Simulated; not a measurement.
# How long does PBE0 take for BHBrF3?

BHBrF3 has 6 atoms, and is taken here as neutral and with spin multiplicity 1. A geometry optimisation at the PBE0/def2-SVP level (93 basis functions) needed 15 s, on 2 threads of an Arm Neoverse V2. Every run below took under a minute.

Neighbour distances at the start: B–Br 2.00 Å, B–F 1.30 Å, F–H 0.91 Å. No bond of normal length joins BBrF2 and HF, which come within 2.71 Å. Geometry optimisation, run with an electronic-structure code. Settings: def2-SVP (93 functions). PBE0 took 15 s on 2 threads of an Arm Neoverse V2. Result: energy −2898.11339 hartree, dipole 1.84 D.

Neighbour distances at the start: B–Br 2.01 Å, B–F 1.32 Å, F–H 0.93 Å. No bond of normal length joins BBrF2 and HF, which come within 2.52 Å. Geometry optimisation, computed with an electronic-structure code. Settings: def2-SVP (93 functions). PBE took 5.3 s on 2 threads of an Intel Xeon 6975P-C (Granite Rapids). Result: energy −2898.01897 hartree, dipole 1.63 D.

The PBE0 run was launched with `dft run input.yaml --threads 2 --pin off --max-ram 3072MiB --backend cpu --events-out ev --progress --plain --runs-dir out`.

Each time is the wall time of a single run on a host shared with other jobs, which makes it rough. The program was a development build of December 2026, and later builds may differ in speed. Unless noted, its times include a search for a lower state from other starts. Results belong to these settings; their convergence is not shown here.
